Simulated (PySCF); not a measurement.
# How long does PBE0 take for C2H12FGeN3Si2?

C2H12FGeN3Si2 (SMILES C[SiH]1[NH][GeH2][NH][Si](C)(F)N1) has 21 atoms, and is taken here as neutral and with spin multiplicity 1. An NMR calculation at the PBE0/pcSseg-1 level (251 basis functions) finished in 36 s in PySCF, on 1 thread of an AMD EPYC 9B45 (Zen 5). Every run below took under a minute.

Neighbour distances include: Ge–N 1.81 Å, Si–F 1.63 Å, Si–N 1.72 to 1.74 Å, Si–C 1.88 to 1.90 Å. NMR calculations, computed with PySCF 2.14.0 (with in-house routines). Settings: pcSseg-1 (251 functions); density fitting. Hardware for each run: 1 thread of an AMD EPYC 9B45 (Zen 5).

| Method | Mean C shielding (ppm) | Mean H shielding (ppm) | HOMO–LUMO gap (eV) | Wall time | Notes |
| --- | --- | --- | --- | --- | --- |
| KT2 | 184.1 | 29.78 | 5.50 | 33 s | continuum solvent, acetonitrile |
| PBE0 | 185.3 | 30.17 | 7.75 | 36 s |  |

No cost ratio is given, since the runs differ in settings.

Each time is the wall time of a single run on a host shared with other jobs, which makes it rough. The results hold for the settings shown, and need not be converged.
